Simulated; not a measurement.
# How long does PBE0 take for C6H12O2?

C6H12O2 (SMILES OC1CCCCC1O) has 20 atoms, and is taken here as neutral and with spin multiplicity 1. A geometry optimisation at the PBE0-D4/def2-TZVP level (320 basis functions) finished in 52 s, on 4 threads of an Intel Xeon Platinum 8488C (Sapphire Rapids).

Neighbour distances at the start: C–O 1.41 to 1.43 Å, C–C 1.53 to 1.54 Å, O–H 0.98 Å, C–H 1.11 to 1.13 Å. Geometry optimisations, run with an electronic-structure code.

| Method | Basis | Energy (hartree) | Dipole (D) | Wall time | Hardware |
| --- | --- | --- | --- | --- | --- |
| PBE-D4 | def2-SVP (172 functions) | −385.56693 | 2.22 | 34 s | 4 threads, Intel Xeon at 2.5 GHz (Skylake/Cascade Lake) |
| HF | 6-31G* (144 functions) | −383.91486 | 2.60 | 74 s | 4 threads, Intel Xeon at 2.5 GHz (Skylake/Cascade Lake) |
| PBE0-D4 | def2-TZVP (320 functions) | −386.03780 | 2.45 | 52 s | 4 threads, Intel Xeon Platinum 8488C (Sapphire Rapids) |

No ratio to PBE-D4/def2-SVP is drawn for PBE0-D4/def2-TZVP, since the runs differ in hardware and settings.

The PBE0-D4/def2-TZVP run was launched with `dft run input.yaml --threads 4 --pin off --max-ram 10240MiB --backend cpu --events-out ev --progress --plain --runs-dir out`.

Times are wall-clock times, each measured once on a host shared with other jobs, which makes it rough. The times of the program are those of a development build of December 2026. Unless noted, its times include a search for a lower state from other starts. The results hold for the settings shown, and need not be converged.
